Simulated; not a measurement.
# Timings for Zr4H4O10: PBE, MP2 and more

Zr4H4O10 has 18 atoms, and is taken here as neutral and with spin multiplicity 1. A run at the MP2/def2-SVP level (284 basis functions) took 13 s, on 4 threads of an Intel Xeon Platinum 8488C (Sapphire Rapids), building on an earlier run.

Neighbour distances include: Zr–Zr 3.02 to 3.41 Å, Zr–O 1.94 to 2.79 Å, O–O 1.50 to 1.51 Å, Zr–H 1.85 to 1.87 Å. Single points, computed with an electronic-structure code. Settings: no search from other starts; core potential; started from an earlier run. Each one ran with 4 threads of an Intel Xeon Platinum 8488C (Sapphire Rapids).

| Method | Basis | Energy (hartree) | Correlation energy (hartree) | HOMO–LUMO gap (eV) | Dipole (D) | Wall time | Notes |
| --- | --- | --- | --- | --- | --- | --- | --- |
| PBE-D4 | def2-TZVP (494 functions) | −943.06505 | – | 3.15 | – | 11 s |  |
| r²SCAN-D4 | def2-TZVP (494 functions) | −943.50850 | – | 3.68 | – | 20 s |  |
| HF | def2-TZVP (494 functions) | −937.85642 | – | 10.77 | – | 26 s |  |
| PBE0-D4 | def2-TZVP (494 functions) | −942.88354 | – | 5.25 | 7.61 | 40 s | also forces |
| r²SCAN0-D4 | def2-TZVP (494 functions) | −943.17941 | – | 5.61 | – | 35 s |  |
| MP2 | def2-SVP (284 functions) | −939.80807 | −2.92209 | – | – | 13 s | 10 frozen orbitals |

No ratio to PBE-D4/def2-TZVP is drawn for the higher levels, because of different settings or a start from an earlier run.

The MP2/def2-SVP run was launched with `dft run in.yaml --threads 4 --pin off --events-out ev --progress --plain --max-ram 6963MiB`.

Each time is the wall time of a single run on a shared host, where other jobs can slow it. The times of the program are those of a development build of December 2026. Results belong to these settings; their convergence is not shown here.
